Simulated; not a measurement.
# The cost of calculations on Cs5H6

Cs5H6 has 11 atoms, and is taken here with a charge of −1 and with spin multiplicity 3, which need not be its ground state. A run at the PBE0-D4/def2-TZVPD level (214 basis functions) needed 40 s, on 4 threads of an Arm Neoverse V2. Every run below took under five minutes.

Neighbour distances: Cs–Cs 4.35 to 5.95 Å, Cs–H 2.86 to 3.43 Å. Single points, run with an electronic-structure code. Settings: def2-TZVPD (214 functions); unrestricted; no search from other starts; core potential. Each one ran with 4 threads of an Arm Neoverse V2.

| Method | Energy (hartree) | Wall time | Notes |
| --- | --- | --- | --- |
| PBE-D4 | −104.35368 | 30 s | started from an earlier run |
| r²SCAN-D4 | −104.35891 | 73 s | started from an earlier run |
| PBE0-D4 | −104.32017 | 40 s |  |

No ratio to PBE-D4 is drawn for r²SCAN-D4 or PBE0-D4, because of different settings or a start from an earlier run. The highest filled level lies above zero in at least one run, where the extra charge is then held only by the finite basis.

The PBE0-D4 run was launched with `dft run in.yaml --threads 4 --pin off --events-out ev --progress --plain --max-ram 3916MiB`.

Each time is the wall time of a single run on a shared host, where other jobs can slow it. The times of the program are those of a development build of December 2026. The results hold for the settings shown, and need not be converged.
